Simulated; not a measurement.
# What HF and r²SCAN cost for GeSi2H2S

GeSi2H2S (SMILES [SiH]1=[Ge]=[SiH]S1) has 6 atoms, and is taken here as neutral and with spin multiplicity 1. A run at the r²SCAN-D4/def2-SVP level (96 basis functions) finished in 7.5 s, on 1 thread of an Intel Xeon at 2.5 GHz (Skylake/Cascade Lake). Every run below took under ten seconds.

Neighbour distances: Ge–Si 2.32 Å, Si–S 2.19 Å, Si–H 1.47 Å. Single points, computed with an electronic-structure code. Each one ran with 1 thread of an Intel Xeon at 2.5 GHz (Skylake/Cascade Lake).

| Method | Basis | Energy (hartree) | Wall time | Notes |
| --- | --- | --- | --- | --- |
| r²SCAN-D4 | def2-SVP (96 functions) | −3054.71297 | 7.5 s | no search from other starts |
| HF | STO-3G (47 functions) | −3017.18071 | 2.0 s |  |

No cost ratio is given, since the runs differ in settings. A busy host probably lengthened the run of HF/STO-3G.

The r²SCAN-D4/def2-SVP run was launched with `dft run input.yaml --threads 1 --pin off --max-ram 2610MiB --events-out events.jsonl --progress --plain --runs-dir runs`.

Each time is the wall time of a single run on a shared host, where other jobs can slow it. The times of the program are those of a development build of December 2026. Unless noted, its times include a search for a lower state from other starts. Results belong to these settings; their convergence is not shown here.
